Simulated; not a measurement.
# TlAlS2 at 4 levels of theory: results, times and hardware

The system is a crystal of composition TlAlS2. A run at the HSE06 level (8 atoms, 4×4×4 k mesh) finished in 78 s, on one NVIDIA H100 GPU and 2 threads of an AMD EPYC 7R13 (Zen 3). Every run below took under five minutes.

Cell: 8 atoms, space group I4_1/amd, edges of 6.780 Å, angles of 128.2°, 128.2° and 76.4°, 23.40 Å³ per atom. Single points with forces, stress and bands on a path, run with an electronic-structure code. Settings: no spin polarisation.
- PBE (plane waves to 420 eV with PAW; 6×6×6 mesh): 7.6 s on 2 threads of an AMD EPYC 7R13 (Zen 3); gap 0.98 eV, pressure 1.1 GPa, largest force 0.170 eV/Å
- r²SCAN (plane waves to 500 eV with PAW; 6×6×6 mesh): 10 s on 2 threads of an AMD EPYC 7R13 (Zen 3); gap 1.28 eV, pressure 0.0 GPa, largest force 0.000 eV/Å
- HSE06 (plane waves to 420 eV with PAW; 4×4×4 mesh): 78 s on one NVIDIA H100 GPU and 2 threads of an AMD EPYC 7R13 (Zen 3); gap 1.50 eV, pressure 0.0 GPa, largest force 0.069 eV/Å
- PBE0 (plane waves to 420 eV with PAW; 4×4×4 mesh): 2.1 min on one NVIDIA H100 GPU and 2 threads of an AMD EPYC 7R13 (Zen 3); gap 2.15 eV, pressure 0.0 GPa, largest force 0.095 eV/Å

No ratio to PBE is drawn for r²SCAN, HSE06 or PBE0, since the runs differ in hardware or settings.

Starting cell: 8 atoms, space group I4_1/amd, edges of 6.828 Å, angles of 128.2°, 128.2° and 76.4°, 23.90 Å³ per atom. Relaxation of cell and atoms, run with an electronic-structure code. Further output: fields on a grid. Settings: plane waves to 500 eV with PAW; a 6×6×6 k mesh; no spin polarisation. r²SCAN took 42 s on 2 threads of an AMD EPYC 7R13 (Zen 3). Result: relaxed volume 23.40 Å³/atom, gap 1.28 eV.

The r²SCAN (relaxation) run was launched with `dft run input.yaml --threads 2 --pin off --max-ram 20275MiB --backend cpu --events-out ev --progress --plain --runs-dir out`.

Times are wall-clock times, each measured once on a host shared with other jobs, which makes it rough. Other jobs may have used the GPU too. The program was a development build of December 2026, and later builds may differ in speed. Gaps are read on the k mesh, which can miss the band edges. The results hold for the settings shown, and need not be converged.
